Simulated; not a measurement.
CH6BGeLi at 2 levels of theory: results, times and hardware

CH6BGeLi has 10 atoms, and is taken here as neutral and with spin multiplicity 1. A run at the r²SCAN-D4/def2-SVP level (99 basis functions) needed 2.5 s, on 2 threads of an Arm Neoverse V1. Every run below took under ten seconds.

Neighbour distances include: Ge–C 2.05 Å, B–Ge 2.00 Å, Li–Ge 2.67 Å, Li–C 2.27 Å. Single points, run with an electronic-structure code. Each run used 2 threads of an Arm Neoverse V1.

Method     Basis                    Energy (hartree)  Wall time  Notes
r²SCAN-D4  def2-SVP (99 functions)  −2150.57781       2.5 s      no search from other starts
HF         STO-3G (39 functions)    −2124.22953       0.20 s

No ratio is drawn from the two times, since the runs differ in settings.

The r²SCAN-D4/def2-SVP run was launched with:
    dft run input.yaml --threads 2 --pin off --max-ram 4350MiB --events-out events.jsonl --progress --plain --runs-dir runs

Each time is the wall time of a single run on a host shared with other jobs, which makes it rough. The times of the program are those of a development build of December 2026. Unless noted, its times include a search for a lower state from other starts. The results hold for the settings shown, and need not be converged.
